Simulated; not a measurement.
# How long does HSE06 take for Rb2PdSe2?

The system is a crystal of composition Rb2PdSe2. A run at the HSE06 level (5 atoms, 4×4×4 k mesh) took 3.2 min, on 4 threads of an Intel Xeon Platinum 8259CL (Cascade Lake).

Cell: 5 atoms, space group Immm, edges of 6.638 Å, angles of 146.7°, 109.4° and 80.3°, 29.62 Å³ per atom. Single points with forces, stress and bands on a path, run with an electronic-structure code. Settings: no spin polarisation. Each one ran with 4 threads of an Intel Xeon Platinum 8259CL (Cascade Lake).

| Method | Basis | k mesh | Gap (eV) | Pressure (GPa) | Largest force (eV/Å) | Wall time |
| --- | --- | --- | --- | --- | --- | --- |
| PBE | PAW, 420 eV | 8×8×8 | 0.88 | 1.0 | 0.039 | 11 s |
| r²SCAN | PAW, 500 eV | 8×8×8 | 1.13 | 0.0 | 0.001 | 21 s |
| HSE06 | PAW, 420 eV | 4×4×4 | 1.84 | −0.1 | 0.137 | 3.2 min |
| PBE0 | PAW, 420 eV | 4×4×4 | 2.49 | −0.1 | 0.129 | 3.3 min |

No ratio to PBE is drawn for r²SCAN, HSE06 or PBE0, since the runs differ in settings.

Starting cell: 5 atoms, space group Immm, edges of 6.713 Å, angles of 146.6°, 110.1° and 79.7°, 30.60 Å³ per atom. Relaxations of cell and atoms, run with an electronic-structure code. Settings: a 6×6×6 k mesh; no spin polarisation. Each run used 4 threads of an Intel Xeon Platinum 8259CL (Cascade Lake).

| Method | Basis | Relaxed volume (Å³/atom) | Gap (eV) | Wall time |
| --- | --- | --- | --- | --- |
| PBEsol | PAW, 420 eV | 28.62 | 0.94 | 24 s |
| r²SCAN | PAW, 500 eV | 29.62 | 1.22 | 44 s |

No ratio is drawn from the two times, since the runs differ in settings.

The HSE06 run was launched with `dft run input.yaml --threads 4 --pin off --max-ram 5529MiB --backend cpu --events-out ev --progress --plain --runs-dir out`.

Each time is the wall time of a single run on a shared host, where other jobs can slow it. The times of the program are those of a development build of December 2026. Gaps are read on the k mesh, which can miss the band edges. The results hold for the settings shown, and need not be converged.
